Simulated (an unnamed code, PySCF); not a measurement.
# CH6NSi: results and run times by method

CH6NSi (SMILES C[N][SiH3]) has 9 atoms, and is taken here as neutral and with spin multiplicity 2. A run at the M06-2X/def2-TZVP level (135 basis functions) finished in 13 s in PySCF, on 1 thread of an Arm Neoverse V1.

Neighbour distances: Si–N 1.75 Å, C–N 1.41 Å, Si–H 1.49 to 1.50 Å, C–H 1.11 Å. Single points, run with PySCF 2.14.0 (with in-house routines). Settings: unrestricted; density fitting. Each run used 1 thread of an Arm Neoverse V1.
- r²SCAN-D3(BJ) (def2-SVPD, 112 functions): 12 s; energy −385.65542 hartree, dipole 1.27 D
- M06-2X (def2-TZVP, 135 functions): 13 s; energy −385.86620 hartree, dipole 1.31 D

No cost ratio is given, since the runs differ in settings.

Neighbour distances at the start: Si–N 1.73 Å, C–N 1.43 Å, Si–H 1.45 to 1.54 Å, C–H 1.08 to 1.16 Å. Geometry optimisation, run with the unnamed code. Settings: STO-3G (25 functions); unrestricted. PBE-D4 result: energy −381.05949 hartree, dipole 1.50 D.

Each time is the wall time of a single run on a host shared with other jobs, which makes it rough. The unnamed code was a development build of December 2026. Results belong to these settings; their convergence is not shown here.
